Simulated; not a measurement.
# Timings for NaHf31O64: PBEsol and HSE06

The system is a supercell of composition NaHf31O64 with a charge of −1 per cell. A relaxation of the atoms at the HSE06 level (96 atoms, 1×1×1 shifted k mesh) needed 5.0 min, on one NVIDIA GB200 GPU and 8 threads of an Arm Neoverse V2.

Starting cell: 96 atoms, edges of 10.192, 10.353 and 10.541 Å, angles of 90°, 99.6° and 90°, 11.42 Å³ per atom. Relaxation of the atoms, computed with an electronic-structure code. Further output: populations and analysis of states. Settings: plane waves to 420 eV with PAW; a 1×1×1 shifted k mesh; spin-polarised; symmetry off. HSE06 took 5.0 min on one NVIDIA GB200 GPU and 8 threads of an Arm Neoverse V2. Result: gap 2.16 eV, net moment 2.00 μB.

Starting cell: 96 atoms, edges of 10.192, 10.353 and 10.541 Å, angles of 90°, 99.6° and 90°, 11.42 Å³ per atom. Its atoms' positions may differ from those above. Relaxation of the atoms, run with an electronic-structure code. Further output: populations. Settings: plane waves to 420 eV with PAW; a 1×1×1 shifted k mesh; no spin polarisation; symmetry off. PBEsol took 11 s on one NVIDIA GB200 GPU and 8 threads of an Arm Neoverse V2. Result: gap 0.06 eV.

The HSE06 run was launched with `dft run in.yaml --threads 8 --pin off --max-ram 118750MiB --runs-dir r --events-out ev --progress --plain --backend cuda --devices 0, --max-vram 170GiB`.

Times are wall-clock times, each measured once on a host shared with other jobs, which makes it rough. Other jobs may have used the GPU too. The times of the program are those of a development build of December 2026. With spin, its times can include a search for a lower state. Gaps lie between the cell's highest filled and lowest empty level on the k mesh. Results belong to these settings; their convergence is not shown here.
